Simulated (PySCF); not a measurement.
How long does PBE0 take for C5H9NO?

C5H9NO (SMILES CC(=O)N=C(C)C) has 16 atoms, and is taken here as neutral and with spin multiplicity 1. An NMR calculation at the PBE0/aug-cc-pVDZ level (242 basis functions) finished in 28 s in PySCF, on 1 thread of an Arm Neoverse V2. Every run below took under a minute.

Neighbour distances: C–O 1.21 Å, C–N 1.26 to 1.36 Å, C–C 1.49 to 1.52 Å, C–H 1.09 Å. NMR calculations, run with PySCF 2.14.0 (with in-house routines). Settings: density fitting. Each run used 1 thread of an Arm Neoverse V2.

Method  Basis                        Mean C shielding (ppm)  Mean H shielding (ppm)  HOMO–LUMO gap (eV)  Wall time  Notes
BLYP    6-31G (81 functions)         116.0                   30.96                   3.81                11 s
PBE0    aug-cc-pVDZ (242 functions)  115.3                   29.77                   6.41                28 s       also field gradients

No ratio is drawn from the two times, since the runs differ in settings.

Times are wall-clock times, each measured once on a shared host, where other jobs can slow it. Results belong to these settings; their convergence is not shown here.
